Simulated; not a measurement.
# NaYS2: results and run times by method

The system is a crystal of composition NaYS2. A run at the HSE06 level (4 atoms, 6×6×4 k mesh) finished in 14 min, on 1 thread of an Intel Xeon at 2.8 GHz (Skylake/Cascade Lake).

Cell: 4 atoms, space group P3m1, edges of 4.033, 4.033 and 7.253 Å, angles of 90°, 90° and 120°, 25.54 Å³ per atom. Single points with forces, stress, bands on a path, DOS and populations, run with an electronic-structure code. Settings: plane waves to 420 eV with PAW; a 6×6×4 k mesh; no spin polarisation. Hardware for each run: 1 thread of an Intel Xeon at 2.8 GHz (Skylake/Cascade Lake).

| Method | Gap (eV) | Pressure (GPa) | Largest force (eV/Å) | Wall time | Notes |
| --- | --- | --- | --- | --- | --- |
| PBE | 2.72 | 0.0 | 0.001 | 45 s | also Bader charges |
| HSE06 | 3.74 | −0.6 | 0.061 | 14 min | also fields on a grid |

No ratio is drawn from the two times, since the runs differ in settings. From PBE to HSE06 the gap goes from 2.72 to 3.74 eV.

The HSE06 run was launched with `dft run input.yaml --threads 1 --pin off --max-ram 2560MiB --backend cpu --events-out ev --progress --plain --runs-dir out`.

Times are wall-clock times, each measured once on a host shared with other jobs, which makes it rough. The times of the program are those of a development build of December 2026. Gaps are read on the k mesh, which can miss the band edges. The results hold for the settings shown, and need not be converged.
